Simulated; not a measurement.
# Timings for CH5AgFNSi: r²SCAN and PBE0

CH5AgFNSi (SMILES C[Si](N)(F)[Ag]) has 10 atoms, and is taken here as neutral and with spin multiplicity 3, which need not be its ground state. A run at the PBE0/def2-TZVPD level (242 basis functions) took 13 s, on 2 threads of an Arm Neoverse V2. Every run below took under a minute.

Neighbour distances include: Ag–Si 2.41 Å, Si–F 1.65 Å, Si–N 1.73 Å, Si–C 1.88 Å. Single point, run with an electronic-structure code. Settings: def2-TZVPD (242 functions); unrestricted; core potential. PBE0 took 13 s on 2 threads of an Arm Neoverse V2. Result: energy −631.97665 hartree.

Another geometry was used too. Neighbour distances include: Ag–Si 2.50 Å, Si–F 1.64 Å, Si–N 1.74 Å, Si–C 1.94 Å. Single point, run with an electronic-structure code. Settings: def2-SVP (116 functions); unrestricted; no search from other starts; core potential. r²SCAN-D4 took 5.4 s on 2 threads of an Arm Neoverse V2. Result: energy −631.85809 hartree.

The PBE0/def2-TZVPD run was launched with `dft run input.yaml --threads 2 --pin off --max-ram 4350MiB --events-out events.jsonl --progress --plain --runs-dir runs`.

Times are wall-clock times, each measured once on a shared host, where other jobs can slow it. The program was a development build of December 2026, and later builds may differ in speed. Unless noted, its times include a search for a lower state from other starts. Results belong to these settings; their convergence is not shown here.
